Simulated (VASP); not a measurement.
# The cost of calculations on TiSi12O24

The system is a supercell of composition TiSi12O24 with a charge of +1 per cell. A run at the r²SCAN level (37 atoms, 1×1×1 shifted k mesh) took 12 min in VASP, with 1 MPI rank on an Intel Xeon.

Cell: 37 atoms, edges of 7.454, 7.454 and 10.042 Å, angles of 70.3°, 70.3° and 71.4°, 13.00 Å³ per atom. Single points with forces, stress and populations, run with VASP 6.6.1. Settings: a 1×1×1 shifted k mesh; spin-polarised; symmetry off; total moment held. Each one ran with 1 MPI rank on an Intel Xeon.

| Method | Basis | Largest force (eV/Å) | Net moment (μB) | Wall time | Notes |
| --- | --- | --- | --- | --- | --- |
| PBE | PAW (O, Si, Ti_sv), 520 eV | 0.063 | 1.00 | 4.8 min | also fields on a grid |
| r²SCAN | PAW (O, Si, Ti_sv), 580 eV | 0.464 | 1.00 | 12 min |  |

No ratio is drawn from the two times, since the runs differ in settings. The time of r²SCAN includes a first step with PBE, which took 4.7 min.

Each step of the r²SCAN run was launched with `mpirun -np 1 vasp_std > vasp.out`.

Each time is the wall time of a single run on a shared host, where other jobs can slow it. The 1×1×1 mesh is coarse, and a denser one would cost more. Results belong to these settings; their convergence is not shown here.
